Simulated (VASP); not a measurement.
Timings for CoCl: PBE and HSE06

The system is a crystal of composition CoCl. A run at the HSE06 level (2 atoms, 4×4×4 k mesh) took 6.4 min in VASP, with 1 MPI rank on an AMD EPYC (Zen 5). Every run below took under ten minutes.

Cell: 2 atoms, space group Fm-3m, edges of 3.847 Å, angles of 60°, 20.13 Å³ per atom. Single points, run with VASP 6.6.1. Settings: no spin polarisation.

Method  Basis                 k mesh  Gap (eV)  Pressure (GPa)  Wall time  Hardware                                                 Notes
PBE     PAW (Cl, Co), 600 eV  8×8×8   none      −12.8           13 s       1 MPI rank, Intel Xeon Platinum 8481C (Sapphire Rapids)
HSE06   PAW (Cl, Co), 520 eV  4×4×4   none      −12.6           6.4 min    1 MPI rank, AMD EPYC (Zen 5)                             also fields on a grid

No cost ratio is given, since the runs differ in hardware and settings. The time of HSE06 includes a first step with PBE, which took 5.7 s.

Each step of the HSE06 run was launched with:
    mpirun -np 1 vasp_std > vasp.out

Each time is the wall time of a single run on a host shared with other jobs, which makes it rough. The 4×4×4 mesh is coarse, and a denser one would cost more. Results belong to these settings; their convergence is not shown here.
